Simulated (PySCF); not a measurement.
Timings for C3H16OSi5: KT2 and CAM-B3LYP

C3H16OSi5 (SMILES CC[SiH2]C[Si]1([SiH3])[SiH2]O[SiH2]1) has 25 atoms, and is taken here as neutral and with spin multiplicity 1. An NMR calculation at the CAM-B3LYP/6-31G* level (178 basis functions) finished in 44 s in PySCF, on 1 thread of an Intel Xeon 6975P-C (Granite Rapids).

Neighbour distances include: Si–Si 2.33 to 2.37 Å, Si–O 1.66 Å, Si–C 1.90 to 1.93 Å, C–C 1.52 Å. NMR calculations, computed with PySCF 2.14.0 (with in-house routines). Settings: 6-31G* (178 functions); density fitting. Hardware for each run: 1 thread of an Intel Xeon 6975P-C (Granite Rapids).

Method     Mean C shielding (ppm)  Mean H shielding (ppm)  HOMO–LUMO gap (eV)  Wall time
KT2        188.4                   28.98                   4.20                35 s
CAM-B3LYP  191.4                   29.31                   8.51                44 s

No cost ratio is given, since the runs differ in settings.

Times are wall-clock times, each measured once on a shared host, where other jobs can slow it. The results hold for the settings shown, and need not be converged.
